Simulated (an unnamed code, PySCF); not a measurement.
# Timings for C4H6O: PBE, CCSD(T) and more

C4H6O (SMILES C=CC(C)=O) has 11 atoms, and is taken here as neutral and with spin multiplicity 1. A run at the CCSD(T)/def2-TZVPP level (239 basis functions) needed 2.1 min in the unnamed code, on 4 threads of an Arm Neoverse V1.

Neighbour distances: C–O 1.21 Å, C–C 1.33 to 1.51 Å, C–H 1.08 to 1.09 Å. Single points, run with the unnamed code. Each run used 4 threads of an Arm Neoverse V1.

| Method | Basis | Energy (hartree) | Correlation energy (hartree) | HOMO–LUMO gap (eV) | Dipole (D) | Wall time | Notes |
| --- | --- | --- | --- | --- | --- | --- | --- |
| BLYP-D4 | def2-TZVPP (239 functions) | −231.26002 | – | 3.05 | – | 2.0 s |  |
| revPBE-D4 | def2-TZVPP (239 functions) | −231.28354 | – | 3.02 | – | 2.0 s |  |
| B97M-V | def2-TZVPP (239 functions) | −231.30951 | – | 3.76 | – | 8.0 s |  |
| r²SCAN-D4 | def2-TZVPP (239 functions) | −231.19360 | – | 3.46 | 3.23 | 4.3 s | also forces |
| HSE06-D4 | def2-TZVPP (239 functions) | −231.04391 | – | 4.87 | – | 2.6 s |  |
| LC-ωPBE | def2-TZVPP (239 functions) | −231.16925 | – | 10.79 | – | 2.2 s |  |
| PBE0-D4 | def2-TZVPP (239 functions) | −231.05702 | – | 5.66 | – | 2.2 s |  |
| PBE-QIDH | def2-TZVPP (239 functions) | −231.01364 | – | – | – | 5.5 s | 5 frozen orbitals |
| MP2 | def2-QZVPP (465 functions) | −230.84758 | −0.93850 | – | – | 23 s | 5 frozen orbitals |
| RPA@PBE | def2-TZVPP (239 functions) | −231.26729 | −1.42100 | – | – | 4.9 s | 5 frozen orbitals |
| CCSD(T) | def2-TZVPP (239 functions) | −230.85078 | −0.95220 | – | – | 2.1 min | 5 frozen orbitals |

With matching settings and hardware, PBE-QIDH/def2-TZVPP took about 2.8 times as long as BLYP-D4/def2-TZVPP, RPA@PBE/def2-TZVPP about 2.5 times and CCSD(T)/def2-TZVPP about 63 times. No ratio to BLYP-D4/def2-TZVPP is drawn for r²SCAN-D4/def2-TZVPP or MP2/def2-QZVPP, since the runs differ in settings.

Another geometry was used too. Neighbour distances: C–O 1.21 Å, C–C 1.34 to 1.51 Å, C–H 1.09 to 1.10 Å. NMR calculations, run with PySCF 2.14.0 (with in-house routines). Settings: pcSseg-2 (264 functions); density fitting. Hardware for each run: 1 thread of an Arm Neoverse V2.

| Method | Mean C shielding (ppm) | Mean H shielding (ppm) | HOMO–LUMO gap (eV) |
| --- | --- | --- | --- |
| PBE | 49.4 | 26.90 | 2.99 |
| B3LYP | 48.1 | 27.14 | 5.17 |

The CCSD(T)/def2-TZVPP run was launched with `dft run in.yaml --threads 4 --pin off --events-out ev --progress --plain --max-ram 10444MiB`.

Times are wall-clock times, each measured once on a shared host, where other jobs can slow it. The times of the unnamed code are those of a development build of December 2026. Unless noted, its times include a search for a lower state from other starts. The results hold for the settings shown, and need not be converged.
